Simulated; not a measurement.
How long does RPA@PBE take for C3H9CoN6S3?

C3H9CoN6S3 has 22 atoms, and is taken here with a charge of −1 and with spin multiplicity 4, which need not be its ground state. A run at the RPA@PBE/def2-TZVP level (489 basis functions) took 13 s, on one NVIDIA H100 GPU and 2 threads of an AMD EPYC 7R13 (Zen 3), building on an earlier run. Every run below took under a minute.

Neighbour distances: Co–N 2.00 to 2.35 Å, C–S 1.63 to 1.65 Å, C–N 1.20 Å, N–H 1.03 to 1.04 Å. Single points, run with an electronic-structure code. Settings: unrestricted; no search from other starts. Each run used one NVIDIA H100 GPU and 2 threads of an AMD EPYC 7R13 (Zen 3).

Method     Basis                      Energy (hartree)  Correlation energy (hartree)  Wall time  Notes
PBE-D4     def2-TZVP (489 functions)  −3024.83574       –                             13 s       density fitting; started from an earlier run; also forces
r²SCAN-D4  def2-TZVP (489 functions)  −3025.76258       –                             13 s       density fitting; started from an earlier run
HF         STO-3G (99 functions)      −2985.63462       –                             3.0 s
PBE0-D4    def2-TZVP (489 functions)  −3024.93093       –                             8.0 s      density fitting; started from an earlier run
PBE-QIDH   def2-TZVP (489 functions)  −3024.40076       –                             13 s       29 frozen orbitals; density fitting; started from an earlier run
MP2        def2-TZVP (489 functions)  −3022.72196       −2.73205                      8.0 s      29 frozen orbitals; started from an earlier run
RPA@PBE    def2-TZVP (489 functions)  −3023.99011       −4.27854                      13 s       29 frozen orbitals; started from an earlier run

No ratio to PBE-D4/def2-TZVP is drawn for the higher levels, since the runs differ in settings. The highest filled level lies above zero in at least one run, where the extra charge is then held only by the finite basis. ⟨S²⟩ of the unrestricted determinant reaches 4.76, against 3.75 for a pure spin state.

The RPA@PBE/def2-TZVP run was launched with:
    dft run in.yaml --threads 2 --pin off --events-out ev --progress --plain --max-ram 22528MiB --backend cuda --devices 0, --max-vram 18GiB

Each time is the wall time of a single run on a host shared with other jobs, which makes it rough. Other jobs may have used the GPU too. The program was a development build of December 2026, and later builds may differ in speed. The results hold for the settings shown, and need not be converged.
